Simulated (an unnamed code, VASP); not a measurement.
# How long does PBE0 take for EuAs?

The system is a crystal of composition EuAs. A run at the PBE0 level (4 atoms, 4×4×4 k mesh) finished in 50 min in VASP, with 8 MPI ranks on an Intel Xeon Platinum 8488C (Sapphire Rapids).

Starting cell: 4 atoms, space group P-6m2, edges of 4.718, 4.718 and 5.950 Å, angles of 90°, 90° and 120°, 28.68 Å³ per atom. Relaxations at fixed volume, computed with the unnamed code. Further output: populations. Settings: a 6×6×4 k mesh; spin-polarised; started from an earlier run. Each run used 4 threads of an AMD EPYC 9R45 (Zen 5).
- BLYP-D3(BJ)+U (plane waves to 420 eV with PAW; U = 6 eV on Eu): no gap, net moment 0.03 μB
- r²SCAN+U (plane waves to 500 eV with PAW; U = 4 eV on Eu): no gap, net moment 0.03 μB

The cell is the same as at the start above. Single points with forces, stress and populations, computed with VASP 6.6.1. Settings: spin-polarised.
- PBE+U (plane waves to 600 eV with PAW (As, Eu); 6×6×4 mesh; U = 6 eV on Eu): 6.4 min with 1 MPI rank on an AMD EPYC 7R13 (Zen 3); no gap, pressure 2.5 GPa, largest force 0.087 eV/Å, net moment 0.07 μB
- PBE0 (plane waves to 520 eV with PAW (As, Eu); 4×4×4 mesh): 50 min with 8 MPI ranks on an Intel Xeon Platinum 8488C (Sapphire Rapids); no gap, pressure 1.2 GPa, largest force 0.192 eV/Å, net moment 0.03 μB

No ratio is drawn from the two times, since the runs differ in hardware and settings. The time of PBE0 includes a first step with PBE, which took 52 s. A busy host probably lengthened the run of PBE+U.

Each step of the PBE0 run was launched with `mpirun -np 8 vasp_std > vasp.out`.

Times are wall-clock times, each measured once on a host shared with other jobs, which makes it rough. The unnamed code was a development build of December 2026. The results hold for the settings shown, and need not be converged.
